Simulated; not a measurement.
# C2H8CaSi: results and run times by method

C2H8CaSi has 12 atoms, and is taken here as neutral and with spin multiplicity 1. A run at the r²SCAN-D4/def2-SVP level (110 basis functions) finished in 2.7 s, on 2 threads of an Arm Neoverse V2.

Neighbour distances: Ca–Si 2.67 Å, C–C 1.52 Å, Si–H 1.53 Å, C–H 1.09 to 1.10 Å. No bond of normal length joins C2H6, CaSiH and H, which come within 2.51 Å. Single points, run with an electronic-structure code. Hardware for each run: 2 threads of an Arm Neoverse V2.

| Method | Basis | Energy (hartree) | Wall time | Notes |
| --- | --- | --- | --- | --- |
| r²SCAN-D4 | def2-SVP (110 functions) | −1047.59752 | 2.7 s | no search from other starts |
| HF | STO-3G (40 functions) | −1034.80172 | 0.20 s |  |

No cost ratio is given, since the runs differ in settings.

The r²SCAN-D4/def2-SVP run was launched with `dft run input.yaml --threads 2 --pin off --max-ram 4350MiB --events-out events.jsonl --progress --plain --runs-dir runs`.

Each time is the wall time of a single run on a shared host, where other jobs can slow it. The times of the program are those of a development build of December 2026. Unless noted, its times include a search for a lower state from other starts. The results hold for the settings shown, and need not be converged.
